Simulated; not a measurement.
# Timings for Hf31SnO64: PBEsol and HSE06

The system is a supercell of composition Hf31SnO64. A run at the HSE06 level (96 atoms, 1×1×1 shifted k mesh) finished in 53 s, on one NVIDIA GB200 GPU and 8 threads of an Arm Neoverse V2. Every run below took under a minute.

Cell: 96 atoms, edges of 10.192, 10.353 and 10.541 Å, angles of 90°, 99.6° and 90°, 11.42 Å³ per atom. Single point with forces, populations and analysis of states, computed with an electronic-structure code. Settings: plane waves to 420 eV with PAW; a 1×1×1 shifted k mesh; no spin polarisation; symmetry off. HSE06 took 53 s on one NVIDIA GB200 GPU and 8 threads of an Arm Neoverse V2. Result: gap 5.54 eV, largest force 0.335 eV/Å.

Starting cell: 96 atoms, edges of 10.192, 10.353 and 10.541 Å, angles of 90°, 99.6° and 90°, 11.42 Å³ per atom. Its atoms' positions may differ from those above. Relaxation of the atoms, computed with an electronic-structure code. Further output: populations. Settings: plane waves to 420 eV with PAW; a 1×1×1 shifted k mesh; no spin polarisation; symmetry off. PBEsol took 6.3 s on one NVIDIA GB200 GPU and 8 threads of an Arm Neoverse V2. Result: gap 3.83 eV.

The HSE06 run was launched with `dft run in.yaml --threads 8 --pin off --max-ram 118750MiB --runs-dir r --events-out ev --progress --plain --backend cuda --devices 0, --max-vram 170GiB`.

Each time is the wall time of a single run on a shared host, where other jobs can slow it. Other jobs may have used the GPU too. The program was a development build of December 2026, and later builds may differ in speed. Gaps lie between the cell's highest filled and lowest empty level on the k mesh. The results hold for the settings shown, and need not be converged.
